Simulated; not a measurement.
Timings for Si2SbH2: HF and r²SCAN

Si2SbH2 (SMILES [SiH]=[Si]=[SbH]) has 5 atoms, and is taken here as neutral and with spin multiplicity 2. A run at the r²SCAN-D4/def2-SVP level (72 basis functions) took 12 s, on 1 thread of an AMD EPYC (Zen 3). Every run below took under a minute.

Neighbour distances: Si–Sb 2.58 Å, Si–Si 2.28 Å, Sb–H 1.77 Å, Si–H 1.52 Å. Single points, computed with an electronic-structure code. Settings: unrestricted. Each one ran with 1 thread of an AMD EPYC (Zen 3).

Method     Basis                    Energy (hartree)  Wall time  Notes
r²SCAN-D4  def2-SVP (72 functions)  −820.19920        12 s       no search from other starts; core potential
HF         STO-3G (47 functions)    −6823.60743       17 s

No ratio is drawn from the two times, since the runs differ in settings.

The r²SCAN-D4/def2-SVP run was launched with:
    dft run input.yaml --threads 1 --pin off --max-ram 2610MiB --events-out events.jsonl --progress --plain --runs-dir runs

Times are wall-clock times, each measured once on a shared host, where other jobs can slow it. The program was a development build of December 2026, and later builds may differ in speed. Unless noted, its times include a search for a lower state from other starts. The results hold for the settings shown, and need not be converged.
